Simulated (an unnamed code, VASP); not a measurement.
# How long does HSE06 take for HgAl?

The system is a crystal of composition HgAl. A run at the HSE06 level (2 atoms, 3×3×3 k mesh) finished in 28 s in VASP, with 1 MPI rank on an Intel Xeon Platinum 8488C (Sapphire Rapids).

Starting cell: 2 atoms, space group Pm-3m, edges of 3.438 Å, angles of 90°, 20.32 Å³ per atom. Relaxation of cell and atoms, computed with the unnamed code. Settings: plane waves to 500 eV with PAW; a 12×12×12 k mesh; no spin polarisation; r²SCAN. Result: relaxed volume 20.46 Å³/atom, no gap.

Another cell: 2 atoms, space group Pm-3m, edges of 3.370 Å, angles of 90°, 19.14 Å³ per atom. Single point, computed with VASP 6.6.1. Settings: plane waves to 400 eV with PAW (Al, Hg); a 3×3×3 k mesh; no spin polarisation. HSE06 took 28 s with 1 MPI rank on an Intel Xeon Platinum 8488C (Sapphire Rapids). Result: no gap, pressure 11.6 GPa.

The time of HSE06 includes a first step with PBE, which took 1.8 s.

Each step of the HSE06 run was launched with `mpirun -np 1 vasp_std > vasp.out`.

Each time is the wall time of a single run on a host shared with other jobs, which makes it rough. The 3×3×3 mesh is coarse, and a denser one would cost more. The results hold for the settings shown, and need not be converged.
